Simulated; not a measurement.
# The cost of calculations on CH5BClGaO

CH5BClGaO (SMILES CO[B](Cl)[GaH2]) has 10 atoms, and is taken here as neutral and with spin multiplicity 1. A run at the CCSD(T)/def2-TZVPP level (253 basis functions) needed 4.4 min, on 4 threads of an Arm Neoverse V2. Every run below took under five minutes.

Neighbour distances include: Ga–B 2.09 Å, B–Cl 1.79 Å, C–O 1.42 Å, B–O 1.34 Å. Single points, run with an electronic-structure code. Hardware for each run: 4 threads of an Arm Neoverse V2.

| Method | Basis | Energy (hartree) | Correlation energy (hartree) | HOMO–LUMO gap (eV) | Dipole (D) | Wall time | Notes |
| --- | --- | --- | --- | --- | --- | --- | --- |
| LDA | def2-TZVPP (253 functions) | −2520.64307 | – | 3.64 | – | 1.5 s |  |
| revPBE-D4 | def2-TZVPP (253 functions) | −2526.11880 | – | 3.89 | – | 2.6 s |  |
| B97M-V | def2-TZVPP (253 functions) | −2525.87122 | – | 4.20 | – | 12 s |  |
| r²SCAN-D4 | def2-TZVPP (253 functions) | −2526.24777 | – | 4.33 | 2.18 | 6.5 s | also forces |
| HSE06-D4 | def2-TZVPP (253 functions) | −2525.78523 | – | 5.02 | – | 4.4 s |  |
| PBE0-D4 | def2-TZVPP (253 functions) | −2525.80176 | – | 5.79 | – | 4.1 s |  |
| r²SCAN0-D4 | def2-TZVPP (253 functions) | −2526.20234 | – | 6.10 | – | 7.5 s |  |
| PBE-QIDH | def2-TZVPP (253 functions) | −2525.35432 | – | – | – | 7.5 s | 17 frozen orbitals |
| MP2 | def2-QZVPP (480 functions) | −2524.48947 | −1.22819 | – | – | 30 s | 17 frozen orbitals |
| RPA@PBE | def2-TZVPP (253 functions) | −2524.62970 | −1.50431 | – | – | 6.5 s | 17 frozen orbitals |
| CCSD(T) | def2-TZVPP (253 functions) | −2524.20481 | −1.00322 | – | – | 4.4 min | 17 frozen orbitals |

At the same numerical settings on the same kind of machine, PBE-QIDH/def2-TZVPP took about 5.0 times as long as LDA/def2-TZVPP, RPA@PBE/def2-TZVPP about 4.3 times and CCSD(T)/def2-TZVPP about 180 times. No ratio to LDA/def2-TZVPP is drawn for r²SCAN-D4/def2-TZVPP or MP2/def2-QZVPP, since the runs differ in settings.

The CCSD(T)/def2-TZVPP run was launched with `dft run in.yaml --threads 4 --pin off --events-out ev --progress --plain --max-ram 10444MiB`.

Times are wall-clock times, each measured once on a host shared with other jobs, which makes it rough. The times of the program are those of a development build of December 2026. Unless noted, its times include a search for a lower state from other starts. The results hold for the settings shown, and need not be converged.
